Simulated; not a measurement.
# Ti3Si5 at 6 levels of theory: results, times and hardware

Ti3Si5 has 8 atoms, and is taken here as neutral and with spin multiplicity 5, which need not be its ground state. A run at the MP2/def2-TZVP level (320 basis functions) took 2.9 min, on 4 threads of an Arm Neoverse V1, building on an earlier run.

Neighbour distances: Ti–Ti 2.40 to 2.72 Å, Ti–Si 2.47 to 2.73 Å, Si–Si 2.32 to 2.54 Å. Single points, run with an electronic-structure code. Settings: unrestricted; no search from other starts. Each run used 4 threads of an Arm Neoverse V1.
- LDA (def2-TZVP, 320 functions; started from an earlier run): 14 s; energy −3984.09086 hartree
- PBE-D4 (def2-TZVP, 320 functions; started from an earlier run): 28 s; energy −3994.52129 hartree
- r²SCAN-D4 (def2-TZVP, 320 functions; started from an earlier run): 78 s; energy −3995.63393 hartree
- HF (STO-3G, 99 functions): 8.0 s; energy −3947.00395 hartree
- PBE0-D4 (def2-TZVP, 320 functions; started from an earlier run): 1.8 min; energy −3994.61325 hartree
- MP2 (def2-TZVP, 320 functions; 40 frozen orbitals; started from an earlier run): 2.9 min; energy −3991.23042 hartree, correlation energy −1.51440 hartree

No ratio to PBE-D4/def2-TZVP is drawn for r²SCAN-D4/def2-TZVP, PBE0-D4/def2-TZVP or MP2/def2-TZVP, because of a start from an earlier run. ⟨S²⟩ of the unrestricted determinant reaches 8.38, against 6.00 for a pure spin state.

The MP2/def2-TZVP run was launched with `dft run in.yaml --threads 4 --pin off --events-out ev --progress --plain --max-ram 6963MiB`.

Times are wall-clock times, each measured once on a shared host, where other jobs can slow it. The times of the program are those of a development build of December 2026. The results hold for the settings shown, and need not be converged.
